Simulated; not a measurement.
# C2H4FNaSn at 2 levels of theory: results, times and hardware

C2H4FNaSn has 9 atoms, and is taken here as neutral and with spin multiplicity 1. A run at the r²SCAN-D4/def2-SVP level (103 basis functions) finished in 1.9 s, on 2 threads of an Arm Neoverse V2.

Neighbour distances include: Na–Sn 2.90 Å, Sn–F 2.20 Å, Na–F 1.99 Å, C–C 1.20 Å. No bond of normal length joins C2H2 and NaSnH2F, which come within 2.63 Å. Single points, computed with an electronic-structure code. Hardware for each run: 2 threads of an Arm Neoverse V2.

| Method | Basis | Energy (hartree) | Wall time | Notes |
| --- | --- | --- | --- | --- |
| r²SCAN-D4 | def2-SVP (103 functions) | −554.73486 | 1.9 s | no search from other starts; core potential |
| HF | STO-3G (55 functions) | −6298.09529 | 0.38 s |  |

No cost ratio is given, since the runs differ in settings.

The r²SCAN-D4/def2-SVP run was launched with `dft run input.yaml --threads 2 --pin off --max-ram 4350MiB --events-out events.jsonl --progress --plain --runs-dir runs`.

Each time is the wall time of a single run on a host shared with other jobs, which makes it rough. The times of the program are those of a development build of December 2026. Unless noted, its times include a search for a lower state from other starts. The results hold for the settings shown, and need not be converged.
